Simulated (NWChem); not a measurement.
What HF and B2PLYP cost for CH3F2Si

CH3F2Si (SMILES FC(F)[SiH2]) has 7 atoms, and is taken here as neutral and with spin multiplicity 2. A run at the B2PLYP/6-31G level (46 basis functions) took 26 s in NWChem, on 1 thread of an Intel Xeon Platinum 8488C (Sapphire Rapids).

Neighbour distances: Si–C 1.94 Å, C–F 1.36 to 1.37 Å, Si–H 1.45 to 1.46 Å, C–H 1.10 Å. Single points, run with NWChem 7.3.0. Settings: unrestricted. Hardware for each run: 1 thread of an Intel Xeon Platinum 8488C (Sapphire Rapids).

Method  Basis                  Energy (hartree)  Dipole (D)  Wall time  Notes
HF      3-21G (46 functions)   −524.53758        2.71        3.6 s      also forces
B3LYP   6-31G* (70 functions)  −529.00607        1.67        55 s       Cartesian functions; also forces
B2PLYP  6-31G (46 functions)   −528.51066        –           26 s       8 frozen orbitals

No ratio to HF/3-21G is drawn for B3LYP/6-31G* or B2PLYP/6-31G, since the runs differ in settings.

The B2PLYP/6-31G run was launched with:
    nwchem ch3f2si.nw > ch3f2si.out

Times are wall-clock times, each measured once on a host shared with other jobs, which makes it rough. The results hold for the settings shown, and need not be converged.
